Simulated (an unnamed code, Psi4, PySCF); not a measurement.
# What CCSD(T) cost for C2H8OSi

C2H8OSi (SMILES CCO[SiH3]) has 12 atoms, and is taken here as neutral and with spin multiplicity 1. A run at the CCSD(T)/def2-TZVPP level (247 basis functions) finished in 1.8 min in the unnamed code, on 4 threads of an Arm Neoverse V1.

Neighbour distances include: Si–O 1.64 Å, C–O 1.42 Å, C–C 1.51 Å, Si–H 1.48 to 1.49 Å. Single points, run with the unnamed code. Hardware for each run: 4 threads of an Arm Neoverse V1.

| Method | Basis | Energy (hartree) | Correlation energy (hartree) | HOMO–LUMO gap (eV) | Dipole (D) | Wall time | Notes |
| --- | --- | --- | --- | --- | --- | --- | --- |
| BLYP-D4 | def2-TZVPP (247 functions) | −445.78597 | – | 6.13 | – | 1.8 s |  |
| revPBE-D4 | def2-TZVPP (247 functions) | −445.74747 | – | 6.16 | – | 1.8 s |  |
| B97M-V | def2-TZVPP (247 functions) | −445.74391 | – | 6.74 | – | 8.5 s |  |
| r²SCAN-D4 | def2-TZVPP (247 functions) | −445.72401 | – | 6.87 | 1.11 | 4.3 s | also forces |
| HSE06-D4 | def2-TZVPP (247 functions) | −445.52285 | – | 7.68 | – | 2.7 s |  |
| PBE0-D4 | def2-TZVPP (247 functions) | −445.53882 | – | 8.46 | – | 2.4 s |  |
| ωB97X-V | def2-TZVPP (247 functions) | −445.74733 | – | 12.91 | – | 7.0 s |  |
| B2PLYP | def2-TZVPP (247 functions) | −445.59141 | – | – | – | 4.3 s | 8 frozen orbitals |
| MP2 | aug-cc-pVTZ (372 functions) | −445.02628 | −0.73227 | – | – | 26 s | 8 frozen orbitals; also forces |
| RPA@PBE | def2-TZVPP (247 functions) | −445.47207 | −1.22520 | – | – | 4.6 s | 8 frozen orbitals |
| CCSD(T) | def2-TZVPP (247 functions) | −445.08820 | −0.79131 | – | – | 1.8 min | 8 frozen orbitals |

At the same numerical settings on the same kind of machine, B2PLYP/def2-TZVPP took about 2.4 times as long as BLYP-D4/def2-TZVPP, RPA@PBE/def2-TZVPP about 2.5 times and CCSD(T)/def2-TZVPP about 60 times. No ratio to BLYP-D4/def2-TZVPP is drawn for r²SCAN-D4/def2-TZVPP or MP2/aug-cc-pVTZ, since the runs differ in settings.

Neighbour distances include: Si–O 1.64 Å, C–O 1.42 Å, C–C 1.51 Å, Si–H 1.48 to 1.49 Å. Single points, computed with PySCF 2.14.0. Settings: def2-TZVPP (247 functions); density fitting. Each run used 2 threads of an Intel Xeon Platinum 8488C (Sapphire Rapids).

| Method | Energy (hartree) | Correlation energy (hartree) | HOMO–LUMO gap (eV) | Dipole (D) | Notes |
| --- | --- | --- | --- | --- | --- |
| PBE-D4 | −445.49077 | – | 6.12 | 1.18 |  |
| r²SCAN-D4 | −445.72328 | – | 6.90 | 1.22 |  |
| ωB97M-V | −445.73737 | – | 12.49 | 1.24 |  |
| B2PLYP | −445.59031 | – | – | – | 8 frozen orbitals |
| MP2 | −445.01294 | −0.71745 | – | – | 8 frozen orbitals |
| CCSD(T) | −445.08789 | −0.79239 | – | – | 8 frozen orbitals |

MP2 gives 91 % of the correlation energy of CCSD(T).

Neighbour distances at the start include: Si–O 1.62 Å, C–O 1.40 Å, C–C 1.52 Å, Si–H 1.45 to 1.47 Å. Geometry optimisations, computed with the unnamed code. Settings: def2-SVP (100 functions); no search from other starts.

| Method | Energy (hartree) | HOMO–LUMO gap (eV) | Dipole (D) | Wall time | Hardware |
| --- | --- | --- | --- | --- | --- |
| r²SCAN-D4 | −445.43433 | 7.05 | 1.09 | 22 s | 4 threads, Intel Xeon at 2.5 GHz |
| PBE0-D4 | −445.25397 | 8.76 | 1.05 | 13 s | 2 threads, Intel Xeon Platinum 8375C (Ice Lake) |

No ratio is drawn from the two times, since the runs differ in hardware.

Neighbour distances include: Si–O 1.64 Å, C–O 1.42 Å, C–C 1.51 Å, Si–H 1.48 to 1.49 Å. Single points, run with Psi4 1.11. Settings: density fitting. Each run used 2 threads of an Intel Xeon 6975P-C (Granite Rapids).

| Method | Basis | Energy (hartree) | Correlation energy (hartree) | HOMO–LUMO gap (eV) | Dipole (D) | Notes |
| --- | --- | --- | --- | --- | --- | --- |
| PBE-D4 | def2-TZVPP (247 functions) | −445.49143 | – | 6.08 | 1.08 |  |
| r²SCAN-D4 | def2-TZVPP (247 functions) | −445.72411 | – | 6.87 | 1.12 |  |
| B3LYP-D4 | def2-TZVPP (247 functions) | −445.88433 | – | 8.02 | 1.12 |  |
| MP2 | def2-QZVPP (481 functions) | −445.08168 | −0.76774 | – | – | 8 frozen orbitals; density fitting for correlation |
| CCSD(T) | def2-TZVPP (247 functions) | −445.08868 | −0.79184 | – | – | 8 frozen orbitals; density fitting for correlation |

No ratio to PBE-D4/def2-TZVPP is drawn for the higher levels, since the runs differ in settings.

The CCSD(T)/def2-TZVPP (unnamed code) run was launched with `dft run in.yaml --threads 4 --pin off --events-out ev --progress --plain --max-ram 10444MiB`.

Each time is the wall time of a single run on a host shared with other jobs, which makes it rough. The unnamed code was a development build of December 2026, and later builds may differ in speed. Unless noted, its times include a search for a lower state from other starts. Results belong to these settings; their convergence is not shown here.
